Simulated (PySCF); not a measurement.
# C9H11F at 2 levels of theory: results, times and hardware

C9H11F (SMILES C#CC1=CC(F)CCCC1) has 21 atoms, and is taken here as neutral and with spin multiplicity 1. A run at the B3LYP/def2-SVP level (195 basis functions) took 20 s in PySCF, on 1 thread of an Intel Xeon Platinum 8488C (Sapphire Rapids).

Neighbour distances: C–F 1.39 Å, C–C 1.20 to 1.53 Å, C–H 1.05 to 1.10 Å. Single point, computed with PySCF 2.14.0 (with in-house routines). Settings: def2-SVP (195 functions); density fitting; continuum solvent, water. B3LYP took 20 s on 1 thread of an Intel Xeon Platinum 8488C (Sapphire Rapids). Result: energy −449.01099 hartree, HOMO–LUMO gap 5.73 eV, dipole 2.62 D.

The geometry is the same as above. NMR calculation, run with PySCF 2.14.0 (with in-house routines). Settings: pcSseg-1 (225 functions); density fitting; continuum solvent, water. KT3 took 40 s on 1 thread of an Intel Xeon Platinum 8488C (Sapphire Rapids). Result: mean C shielding 112.8 ppm, mean H shielding 28.79 ppm, HOMO–LUMO gap 4.17 eV.

Times are wall-clock times, each measured once on a shared host, where other jobs can slow it. The results hold for the settings shown, and need not be converged.
